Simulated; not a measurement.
# Si2HOF3 at 4 levels of theory: results, times and hardware

Si2HOF3 (SMILES F[Si](F)(F)O[SiH]) has 7 atoms, and is taken here as neutral and with spin multiplicity 1. A run at the MP2/def2-TZVPP level (222 basis functions) took 9.3 s, on 1 thread of an Intel Xeon at 2.7 GHz. Every run below took under a minute.

Neighbour distances: Si–F 1.60 Å, Si–O 1.62 to 1.69 Å, Si–H 1.55 Å. Single points, computed with an electronic-structure code. Hardware for each run: 1 thread of an Intel Xeon at 2.7 GHz.
- PBE0 (def2-TZVPD, 255 functions; also forces): 18 s; energy −954.17126 hartree, HOMO–LUMO gap 4.31 eV, dipole 1.66 D
- MP2 (def2-TZVPP, 222 functions; 14 frozen orbitals): 9.3 s; energy −953.27574 hartree, correlation energy −1.18360 hartree
- CCSD(T) (def2-SVP, 97 functions; 14 frozen orbitals): 13 s; energy −952.31943 hartree, correlation energy −0.94001 hartree

No ratio to PBE0/def2-TZVPD is drawn for MP2/def2-TZVPP or CCSD(T)/def2-SVP, since the runs differ in settings.

Another geometry was used too. Neighbour distances: Si–F 1.58 Å, Si–O 1.57 to 1.66 Å, Si–H 1.49 Å. Single point, run with an electronic-structure code. Settings: def2-SVP (97 functions); no search from other starts. r²SCAN-D4 took 2.7 s on 1 thread of an Intel Xeon at 2.7 GHz. Result: energy −953.86563 hartree, HOMO–LUMO gap 2.62 eV.

The MP2/def2-TZVPP run was launched with `dft run input.yaml --threads 1 --pin off --max-ram 2610MiB --events-out events.jsonl --progress --plain --runs-dir runs`.

Each time is the wall time of a single run on a host shared with other jobs, which makes it rough. The program was a development build of December 2026, and later builds may differ in speed. Unless noted, its times include a search for a lower state from other starts. Results belong to these settings; their convergence is not shown here.
